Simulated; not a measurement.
# C4H6O2 at 3 levels of theory: results, times and hardware

C4H6O2 (SMILES O=C1CCCO1) has 12 atoms, and is taken here as neutral and with spin multiplicity 3, which need not be its ground state. A run at the r²SCANh/cc-pVTZ level (264 basis functions) needed 81 s, on 4 threads of an Arm Neoverse N1. Every run below took under five minutes.

Neighbour distances: C–O 1.19 to 1.43 Å, C–C 1.51 to 1.52 Å, C–H 1.09 Å. Single points, run with an electronic-structure code. Settings: unrestricted. Each run used 4 threads of an Arm Neoverse N1.

| Method | Basis | Energy (hartree) | Dipole (D) | Wall time | Notes |
| --- | --- | --- | --- | --- | --- |
| revPBE | aug-cc-pVDZ (192 functions) | −306.25557 | 3.01 | 20 s | also forces |
| r²SCANh | cc-pVTZ (264 functions) | −306.23663 | – | 81 s |  |
| ωB97 | STO-3G (36 functions) | −302.34383 | – | 1.8 s |  |

No ratio to revPBE/aug-cc-pVDZ is drawn for r²SCANh/cc-pVTZ or ωB97/STO-3G, since the runs differ in settings.

The r²SCANh/cc-pVTZ run was launched with `dft run in.yaml --threads 4 --pin off --events-out ev --progress --plain --max-ram 10444MiB`.

Times are wall-clock times, each measured once on a shared host, where other jobs can slow it. The times of the program are those of a development build of December 2026. Unless noted, its times include a search for a lower state from other starts. The results hold for the settings shown, and need not be converged.
